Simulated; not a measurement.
# What PBE and CCSD(T) cost for CH4O2Si

CH4O2Si has 8 atoms, and is taken here as neutral and with spin multiplicity 1. A run at the CCSD(T)/def2-TZVPP level (191 basis functions) finished in 52 s, on 2 threads of an Arm Neoverse V1. Every run below took under a minute.

Neighbour distances: C–O 1.16 Å, Si–H 1.48 to 1.49 Å. No bond of normal length joins SiH4 and CO2, which come within 2.99 Å. The geometry need not be a minimum. Single points, computed with an electronic-structure code. Hardware for each run: 2 threads of an Arm Neoverse V1.

| Method | Basis | Energy (hartree) | Correlation energy (hartree) | HOMO–LUMO gap (eV) | Wall time | Notes |
| --- | --- | --- | --- | --- | --- | --- |
| LDA | def2-TZVPP (191 functions) | −477.93800 | – | – | 0.90 s |  |
| PBE-D4 | def2-TZVPP (191 functions) | −480.20454 | – | – | 1.5 s |  |
| B97M-V | def2-TZVPP (191 functions) | −480.44005 | – | – | 7.0 s |  |
| r²SCAN-D4 | def2-TZVPP (191 functions) | −480.43594 | – | – | 3.0 s |  |
| HF | STO-3G (28 functions) | −472.97243 | – | – | 0.10 s |  |
| B3LYP-D4 | def2-TZVPP (191 functions) | −480.59263 | – | – | 2.5 s |  |
| PBE0-D4 | def2-TZVPP (191 functions) | −480.22689 | – | 10.36 | 2.4 s |  |
| ωB97M-V | def2-TZVPP (191 functions) | −480.47135 | – | – | 8.0 s |  |
| PBE-QIDH | def2-TZVPP (191 functions) | −480.11012 | – | – | 4.2 s | 8 frozen orbitals |
| MP2 | def2-QZVPP (361 functions) | −479.79083 | −0.79857 | – | 13 s | 8 frozen orbitals |
| RPA@PBE | def2-TZVPP (191 functions) | −480.12087 | −1.20285 | – | 3.7 s | 8 frozen orbitals |
| CCSD(T) | def2-TZVPP (191 functions) | −479.77081 | −0.79597 | – | 52 s | 8 frozen orbitals |

On like hardware and at like settings, PBE-QIDH/def2-TZVPP took about 2.8 times as long as PBE-D4/def2-TZVPP, RPA@PBE/def2-TZVPP about 2.4 times and CCSD(T)/def2-TZVPP about 34 times. No ratio to PBE-D4/def2-TZVPP is drawn for MP2/def2-QZVPP, since the runs differ in settings.

The CCSD(T)/def2-TZVPP run was launched with `dft run in.yaml --threads 2 --pin off --events-out ev --progress --plain --max-ram 4352MiB`.

Each time is the wall time of a single run on a shared host, where other jobs can slow it. The times of the program are those of a development build of December 2026. Unless noted, its times include a search for a lower state from other starts. The results hold for the settings shown, and need not be converged.
